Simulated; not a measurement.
# C6H19N3OSn: results and run times by method

C6H19N3OSn (SMILES C[N](C)[Sn]([OH])([N](C)C)[N](C)C) has 30 atoms, and is taken here as neutral and with spin multiplicity 1. A run at the CCSD(T)/def2-TZVPP level (626 basis functions) finished in 2.1 min, on one NVIDIA H100 GPU and 11 threads of an AMD EPYC 7R13 (Zen 3).

Neighbour distances include: Sn–O 1.97 Å, Sn–N 2.00 to 2.01 Å, C–N 1.44 Å, O–H 0.96 Å. Single points, computed with an electronic-structure code. Settings: core potential. Hardware for each run: one NVIDIA H100 GPU and 11 threads of an AMD EPYC 7R13 (Zen 3).

| Method | Basis | Energy (hartree) | Correlation energy (hartree) | HOMO–LUMO gap (eV) | Dipole (D) | Wall time | Notes |
| --- | --- | --- | --- | --- | --- | --- | --- |
| LDA | def2-TZVPP (626 functions) | −689.55700 | – | 3.15 | – | 6.0 s |  |
| BLYP-D4 | def2-TZVPP (626 functions) | −693.82682 | – | 3.29 | – | 6.5 s |  |
| B97M-V | def2-TZVPP (626 functions) | −693.99643 | – | 3.85 | – | 5.0 s |  |
| r²SCAN-D4 | def2-TZVPP (626 functions) | −693.84855 | – | 3.83 | 0.97 | 6.0 s | also forces |
| HSE06-D4 | def2-TZVPP (626 functions) | −693.47116 | – | 4.85 | – | 7.0 s |  |
| PBE0-D4 | def2-TZVPP (626 functions) | −693.50143 | – | 5.62 | – | 3.3 s |  |
| r²SCAN0-D4 | def2-TZVPP (626 functions) | −693.76729 | – | 5.95 | – | 5.5 s |  |
| B2PLYP | def2-TZVPP (626 functions) | −693.42164 | – | – | – | 9.0 s | 14 frozen orbitals |
| MP2 | def2-QZVPP (1222 functions) | −692.64239 | −2.61766 | – | – | 10 s | 14 frozen orbitals |
| RPA@PBE | def2-TZVPP (626 functions) | −693.49132 | −3.62619 | – | – | 9.5 s | 14 frozen orbitals |
| CCSD(T) | def2-TZVPP (626 functions) | −692.43876 | −2.44001 | – | – | 2.1 min | 14 frozen orbitals |

No ratio to LDA/def2-TZVPP is drawn for the higher levels, because of different settings or a GPU on a shared host.

The CCSD(T)/def2-TZVPP run was launched with `dft run in.yaml --threads 11 --pin off --events-out ev --progress --plain --max-ram 174080MiB --backend cuda --devices 0, --max-vram 75GiB`.

Times are wall-clock times, each measured once on a host shared with other jobs, which makes it rough. The times of the program are those of a development build of December 2026. Unless noted, its times include a search for a lower state from other starts. The results hold for the settings shown, and need not be converged.
